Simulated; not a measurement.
# How long does CCSD(T) take for GeH3O2Cl?

GeH3O2Cl has 7 atoms, and is taken here with a charge of +1 and with spin multiplicity 2. A run at the CCSD(T)/def2-TZVPP level (194 basis functions) took 9.0 s, on one NVIDIA H100 GPU and 2 threads of an AMD EPYC 7R13 (Zen 3).

Neighbour distances: Ge–Cl 2.15 Å, Ge–O 1.75 to 1.76 Å, Ge–H 1.52 Å, O–H 0.96 Å. Single points, computed with an electronic-structure code. Settings: unrestricted.

| Method | Basis | Energy (hartree) | Correlation energy (hartree) | Wall time | Hardware | Notes |
| --- | --- | --- | --- | --- | --- | --- |
| PBE-D4 | def2-TZVPP (194 functions) | −2688.58933 | – | 19 s | 2 threads, AMD EPYC 7R13 (Zen 3) |  |
| r²SCAN-D4 | def2-TZVPP (194 functions) | −2689.12901 | – | 39 s | 2 threads, AMD EPYC 7R13 (Zen 3) |  |
| B3LYP-D4 | def2-TZVPP (194 functions) | −2689.29557 | – | 34 s | 2 threads, AMD EPYC 7R13 (Zen 3) |  |
| PBE0-D4 | def2-TZVPP (194 functions) | −2688.65523 | – | 24 s | 2 threads, AMD EPYC 7R13 (Zen 3) |  |
| ωB97M-V | def2-TZVPP (194 functions) | −2689.02708 | – | 73 s | 2 threads, AMD EPYC 7R13 (Zen 3) |  |
| B2PLYP | def2-TZVPP (194 functions) | −2688.61856 | – | 81 s | 2 threads, AMD EPYC 7R13 (Zen 3) | 16 frozen orbitals |
| MP2 | def2-QZVPP (363 functions) | −2687.37798 | −1.17760 | 13 s | 1 × NVIDIA H100 + 2 threads, AMD EPYC 7R13 (Zen 3) | 16 frozen orbitals |
| CCSD(T) | def2-TZVPP (194 functions) | −2687.06989 | −0.93233 | 9.0 s | 1 × NVIDIA H100 + 2 threads, AMD EPYC 7R13 (Zen 3) | 16 frozen orbitals |

No ratio to PBE-D4/def2-TZVPP is drawn for the higher levels, because of different hardware or settings or searches for a lower state. The T1 diagnostic reaches 0.049, so coupled cluster is less dependable here than usual.

The CCSD(T)/def2-TZVPP run was launched with `dft run in.yaml --threads 2 --pin off --events-out ev --progress --plain --max-ram 22528MiB --backend cuda --devices 0, --max-vram 18GiB`.

Times are wall-clock times, each measured once on a shared host, where other jobs can slow it. Other jobs may have used the GPU too. The program was a development build of December 2026, and later builds may differ in speed. Unless noted, its times include a search for a lower state from other starts. The results hold for the settings shown, and need not be converged.
